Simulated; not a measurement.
# The cost of calculations on BSi2H7O2

BSi2H7O2 (SMILES O[SiH2]BO[SiH3]) has 12 atoms, and is taken here as neutral and with spin multiplicity 1. A run at the CCSD(T)/def2-TZVPP level (275 basis functions) took 3.8 min, on 4 threads of an Arm Neoverse V1. Every run below took under five minutes.

Neighbour distances include: Si–O 1.66 Å, B–Si 2.03 Å, B–O 1.35 Å, Si–H 1.48 to 1.50 Å. Single points, run with an electronic-structure code. Hardware for each run: 4 threads of an Arm Neoverse V1.

| Method | Basis | Energy (hartree) | Correlation energy (hartree) | HOMO–LUMO gap (eV) | Dipole (D) | Wall time | Notes |
| --- | --- | --- | --- | --- | --- | --- | --- |
| PBE-D4 | def2-TZVPP (275 functions) | −758.17478 | – | 3.78 | 2.37 | 3.1 s | also forces |
| r²SCAN-D4 | def2-TZVPP (275 functions) | −758.54047 | – | 4.32 | 2.38 | 6.0 s | also forces |
| B3LYP-D4 | def2-TZVPP (275 functions) | −758.75731 | – | 5.66 | 2.46 | 6.0 s | also forces |
| PBE0-D4 | def2-TZVPP (275 functions) | −758.24410 | – | 6.04 | – | 3.7 s |  |
| ωB97X-V | def2-TZVPP (275 functions) | −758.54014 | – | 10.59 | – | 10 s |  |
| B2PLYP | def2-TZVPP (275 functions) | −758.32255 | – | – | – | 7.0 s | 13 frozen orbitals |
| MP2 | def2-QZVPP (521 functions) | −757.47812 | −0.88306 | – | – | 30 s | 13 frozen orbitals |
| CCSD(T) | def2-TZVPP (275 functions) | −757.46836 | −0.90083 | – | – | 3.8 min | 13 frozen orbitals |

With matching settings and hardware, r²SCAN-D4/def2-TZVPP took about 2.0 times as long as PBE-D4/def2-TZVPP, and B3LYP-D4/def2-TZVPP about 2.0 times. No ratio to PBE-D4/def2-TZVPP is drawn for the other higher levels, since the runs differ in settings.

The CCSD(T)/def2-TZVPP run was launched with `dft run in.yaml --threads 4 --pin off --events-out ev --progress --plain --max-ram 10444MiB`.

Times are wall-clock times, each measured once on a shared host, where other jobs can slow it. The times of the program are those of a development build of December 2026. Unless noted, its times include a search for a lower state from other starts. The results hold for the settings shown, and need not be converged.
